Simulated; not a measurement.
The cost of calculations on Ga5H4

Ga5H4 has 9 atoms, and is taken here with a charge of +1 and with spin multiplicity 1. A run at the PBE0-D4/def2-TZVP level (264 basis functions) finished in 11 s, on 4 threads of an Arm Neoverse V2, building on an earlier run.

Neighbour distances: Ga–Ga 2.41 to 2.85 Å, Ga–H 1.56 to 1.81 Å. Single points, run with an electronic-structure code. Settings: def2-TZVP (264 functions); no search from other starts; started from an earlier run. Each run used 4 threads of an Arm Neoverse V2.

Method   Energy (hartree)  HOMO–LUMO gap (eV)  Wall time
PBE-D4   −9625.01406       1.80                4.1 s
PBE0-D4  −9625.19108       3.05                11 s

No ratio is drawn from the two times, because of a start from an earlier run.

The PBE0-D4 run was launched with:
    dft run in.yaml --threads 4 --pin off --events-out ev --progress --plain --max-ram 4787MiB

Each time is the wall time of a single run on a host shared with other jobs, which makes it rough. The program was a development build of December 2026, and later builds may differ in speed. Results belong to these settings; their convergence is not shown here.
